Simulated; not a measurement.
# CLiO3 at 2 levels of theory: results, times and hardware

CLiO3 has 5 atoms, and is taken here with a charge of −1 and with spin multiplicity 1. A run at the CCSD(T)/def2-SVPD level (101 basis functions) finished in 25 s, on 1 thread of an AMD EPYC (Zen 3). Every run below took under a minute.

Neighbour distances: O–O 1.57 Å, C–O 1.27 to 1.30 Å, Li–O 1.72 to 1.79 Å, Li–C 2.44 Å. Single points, run with an electronic-structure code. Each one ran with 1 thread of an AMD EPYC (Zen 3).
- MP2 (def2-TZVPPD, 179 functions; 4 frozen orbitals): 9.0 s; energy −270.86099 hartree, correlation energy −0.92521 hartree
- CCSD(T) (def2-SVPD, 101 functions; 4 frozen orbitals): 25 s; energy −270.41081 hartree, correlation energy −0.78565 hartree

No cost ratio is given, since the runs differ in settings.

The CCSD(T)/def2-SVPD run was launched with `dft run input.yaml --threads 1 --pin off --max-ram 2610MiB --events-out events.jsonl --progress --plain --runs-dir runs`.

Times are wall-clock times, each measured once on a shared host, where other jobs can slow it. The times of the program are those of a development build of December 2026. Unless noted, its times include a search for a lower state from other starts. The results hold for the settings shown, and need not be converged.
